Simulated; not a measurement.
# C2HAlCa: results and run times by method

C2HAlCa has 5 atoms, and is taken here as neutral and with spin multiplicity 1. A run at the r²SCAN-D4/def2-SVP level (75 basis functions) took 2.9 s, on 1 thread of an Arm Neoverse V1.

Neighbour distances: Ca–Al 2.83 Å, Al–C 2.03 Å, C–C 1.23 Å, C–H 1.07 Å. Single points, run with an electronic-structure code. Each one ran with 1 thread of an Arm Neoverse V1.

| Method | Basis | Energy (hartree) | Wall time | Notes |
| --- | --- | --- | --- | --- |
| r²SCAN-D4 | def2-SVP (75 functions) | −996.34928 | 2.9 s | no search from other starts |
| HF | STO-3G (33 functions) | −984.23530 | 0.22 s |  |

No ratio is drawn from the two times, since the runs differ in settings.

The r²SCAN-D4/def2-SVP run was launched with `dft run input.yaml --threads 1 --pin off --max-ram 2610MiB --events-out events.jsonl --progress --plain --runs-dir runs`.

Times are wall-clock times, each measured once on a host shared with other jobs, which makes it rough. The program was a development build of December 2026, and later builds may differ in speed. Unless noted, its times include a search for a lower state from other starts. The results hold for the settings shown, and need not be converged.
